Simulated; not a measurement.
How long does CCSD(T) take for AlH4S2?

AlH4S2 has 7 atoms, and is taken here with a charge of +1 and with spin multiplicity 1. A run at the CCSD(T)/def2-TZVPP level (182 basis functions) took 22 s, on 2 threads of an Intel Xeon Platinum 8259CL (Cascade Lake). Every run below took under a minute.

Neighbour distances: S–S 2.13 Å, Al–S 2.46 Å, S–H 1.35 Å, Al–H 1.56 Å. Single points, run with an electronic-structure code. Settings: def2-TZVPP (182 functions). Hardware for each run: 2 threads of an Intel Xeon Platinum 8259CL (Cascade Lake).

Method     Energy (hartree)  Correlation energy (hartree)  HOMO–LUMO gap (eV)  Wall time  Notes
PBE-D4     −1040.50575       –                             –                   2.0 s
r²SCAN-D4  −1040.90047       –                             –                   3.5 s
B3LYP-D4   −1041.05200       –                             –                   2.9 s
PBE0-D4    −1040.59287       –                             5.91                3.1 s
ωB97M-V    −1040.91272       –                             –                   8.5 s
CCSD(T)    −1039.59737       −0.50624                      –                   22 s       15 frozen orbitals

At the same numerical settings on the same kind of machine, r²SCAN-D4 took about 1.8 times as long as PBE-D4, ωB97M-V about 4.3 times and CCSD(T) about 11 times.

The CCSD(T) run was launched with:
    dft run in.yaml --threads 2 --pin off --events-out ev --progress --plain --max-ram 4352MiB

Each time is the wall time of a single run on a shared host, where other jobs can slow it. The times of the program are those of a development build of December 2026. Unless noted, its times include a search for a lower state from other starts. Results belong to these settings; their convergence is not shown here.
